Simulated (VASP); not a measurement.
# Si4C4H4O4 at 2 levels of theory: results, times and hardware

The system is a slab of composition Si4C4H4O4. A run at the HSE06 level (16 atoms, 4×3×1 k mesh) finished in 12 min in VASP, on one NVIDIA H100 GPU and 1 MPI rank on an AMD EPYC 7R13 (Zen 3).

Cell: 16 atoms, edges of 3.081, 4.357 and 20.121 Å, angles of 90°. Single points with forces and stress, computed with VASP 6.6.1. Settings: plane waves to 520 eV with PAW (C, H, O, Si); no spin polarisation.

| Method | k mesh | Gap (eV) | Largest force (eV/Å) | Wall time | Hardware | Notes |
| --- | --- | --- | --- | --- | --- | --- |
| PBEsol | 6×4×1 | 1.29 | 0.156 | 3.8 min | 1 MPI rank, AMD EPYC 7R13 (Zen 3) |  |
| HSE06 | 4×3×1 | 2.52 | 0.721 | 12 min | 1 × NVIDIA H100 + 1 MPI rank, AMD EPYC 7R13 (Zen 3) | PRECFOCK = Fast |

No cost ratio is given, since the runs differ in hardware and settings. The time of HSE06 includes a first step with PBE, which took 2.0 min. A busy host probably lengthened the run of HSE06.

Each step of the HSE06 run was launched with `mpirun -np 1 vasp_std > vasp.out`.

Each time is the wall time of a single run on a shared host, where other jobs can slow it. Other jobs may have used the GPU too. Gaps lie between the cell's highest filled and lowest empty level on the k mesh. The results hold for the settings shown, and need not be converged.
